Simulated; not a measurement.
Timings for CH7BO2Si: revPBE and revPBE0

CH7BO2Si has 12 atoms, and is taken here with a charge of +1 and with spin multiplicity 2. A run at the revPBE0-D3(BJ)/aug-cc-pVDZ level (182 basis functions) needed 4.0 s, on 4 threads of an AMD EPYC 9R45 (Zen 5).

Neighbour distances include: Si–O 1.51 Å, C–O 1.49 Å, B–O 1.19 to 1.51 Å, Si–H 1.32 to 1.51 Å. The geometry need not be a minimum. Single point, computed with an electronic-structure code. Settings: aug-cc-pVDZ (182 functions); unrestricted. revPBE0-D3(BJ) took 4.0 s on 4 threads of an AMD EPYC 9R45 (Zen 5). Result: energy −506.58607 hartree.

Another geometry was used too. Neighbour distances include: Si–O 1.71 Å, B–Si 2.39 Å, C–O 1.47 Å, B–O 1.15 to 1.47 Å. No bond of normal length joins CH4BO2Si, H, H and H, which come within 1.52 Å. The geometry need not be a minimum. Single point with forces, computed with an electronic-structure code. Settings: STO-3G (36 functions); unrestricted. revPBE-D3(BJ)-ATM took 3.6 s on 4 threads of an AMD EPYC 9R45 (Zen 5). Result: energy −499.52146 hartree.

The revPBE0-D3(BJ)/aug-cc-pVDZ run was launched with:
    dft run in.yaml --threads 4 --pin off --events-out ev --progress --plain --max-ram 10444MiB

Times are wall-clock times, each measured once on a shared host, where other jobs can slow it. The times of the program are those of a development build of December 2026. Unless noted, its times include a search for a lower state from other starts. Results belong to these settings; their convergence is not shown here.
